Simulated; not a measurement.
# GeSi2NH8Br at 3 levels of theory: results, times and hardware

GeSi2NH8Br (SMILES [GeH3][SiH2]N[SiH2]Br) has 13 atoms, and is taken here as neutral and with spin multiplicity 1. A run at the CCSD(T)/def2-SVP level (154 basis functions) needed 1.7 min, on 2 threads of an Intel Xeon at 2.5 GHz (Skylake/Cascade Lake).

Neighbour distances include: Si–Br 2.26 Å, Ge–Si 2.40 Å, Si–N 1.73 to 1.76 Å, Ge–H 1.54 to 1.55 Å. Single points, run with an electronic-structure code. Hardware for each run: 2 threads of an Intel Xeon at 2.5 GHz (Skylake/Cascade Lake).
- MP2 (def2-TZVPP, 323 functions; 29 frozen orbitals): 43 s; energy −5285.90560 hartree, correlation energy −0.99617 hartree
- CCSD(T) (def2-SVP, 154 functions; 29 frozen orbitals): 1.7 min; energy −5284.95701 hartree, correlation energy −0.90636 hartree

No ratio is drawn from the two times, since the runs differ in settings.

Another geometry was used too. Neighbour distances include: Si–Br 2.20 Å, Ge–Si 2.32 Å, Si–N 1.72 to 1.74 Å, Ge–H 1.50 Å. Single point, run with an electronic-structure code. Settings: def2-SVP (154 functions); no search from other starts. r²SCAN-D4 took 7.2 s on 2 threads of an Intel Xeon at 2.5 GHz (Skylake/Cascade Lake). Result: energy −5288.89225 hartree, HOMO–LUMO gap 5.93 eV.

The CCSD(T)/def2-SVP run was launched with `dft run input.yaml --threads 2 --pin off --max-ram 5220MiB --events-out events.jsonl --progress --plain --runs-dir runs`.

Times are wall-clock times, each measured once on a host shared with other jobs, which makes it rough. The times of the program are those of a development build of December 2026. Unless noted, its times include a search for a lower state from other starts. Results belong to these settings; their convergence is not shown here.
